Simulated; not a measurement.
# C3H4Al at 4 levels of theory: results, times and hardware

C3H4Al has 8 atoms, and is taken here with a charge of −1 and with spin multiplicity 1. A run at the CCSD(T)/def2-SVPD level (116 basis functions) finished in 15 s, on 2 threads of an Intel Xeon at 2.5 GHz (Skylake/Cascade Lake). Every run below took under a minute.

Neighbour distances: Al–C 2.01 to 2.16 Å, C–C 1.27 to 1.45 Å, Al–H 1.61 Å, C–H 1.10 Å. Single points, run with an electronic-structure code. Each one ran with 2 threads of an Intel Xeon at 2.5 GHz (Skylake/Cascade Lake).

| Method | Basis | Energy (hartree) | Correlation energy (hartree) | HOMO–LUMO gap (eV) | Wall time | Notes |
| --- | --- | --- | --- | --- | --- | --- |
| PBE0 | def2-TZVPD (190 functions) | −358.88911 | – | 5.21 | 7.8 s | also forces |
| MP2 | def2-TZVPPD (227 functions) | −358.40201 | −0.57545 | – | 11 s | 8 frozen orbitals |
| CCSD(T) | def2-SVPD (116 functions) | −358.16670 | −0.55050 | – | 15 s | 8 frozen orbitals |

No ratio to PBE0/def2-TZVPD is drawn for MP2/def2-TZVPPD or CCSD(T)/def2-SVPD, since the runs differ in settings.

Another geometry was used too. Neighbour distances: Al–C 2.01 to 2.12 Å, C–C 1.27 to 1.47 Å, Al–H 1.58 Å, C–H 1.10 Å. Single point, run with an electronic-structure code. Settings: def2-SVPD (116 functions); no search from other starts. r²SCAN-D4 took 2.8 s on 2 threads of an Intel Xeon at 2.5 GHz (Skylake/Cascade Lake). Result: energy −358.84386 hartree, HOMO–LUMO gap 4.83 eV.

The CCSD(T)/def2-SVPD run was launched with `dft run input.yaml --threads 2 --pin off --max-ram 4350MiB --events-out events.jsonl --progress --plain --runs-dir runs`.

Each time is the wall time of a single run on a host shared with other jobs, which makes it rough. The times of the program are those of a development build of December 2026. Unless noted, its times include a search for a lower state from other starts. The results hold for the settings shown, and need not be converged.
